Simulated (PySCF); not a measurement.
# The cost of calculations on Si2H6SO3

Si2H6SO3 has 12 atoms, and is taken here as neutral and with spin multiplicity 1. An NMR calculation at the PBE0/pcSseg-1 level (153 basis functions) took 18 s in PySCF, on 1 thread of an Arm Neoverse V2. Every run below took under a minute.

Neighbour distances: Si–S 2.13 to 2.16 Å, Si–O 1.65 Å, Si–H 1.49 Å, O–H 0.96 Å. NMR calculations, computed with PySCF 2.14.0 (with in-house routines). Settings: pcSseg-1 (153 functions); density fitting. Each one ran with 1 thread of an Arm Neoverse V2.
- KT2: 16 s; mean H shielding 27.79 ppm, HOMO–LUMO gap 5.45 eV
- PBE0 (also field gradients and fields on a grid): 18 s; mean H shielding 27.88 ppm, HOMO–LUMO gap 7.64 eV

No ratio is drawn from the two times, since the runs differ in settings.

Times are wall-clock times, each measured once on a shared host, where other jobs can slow it. The results hold for the settings shown, and need not be converged.
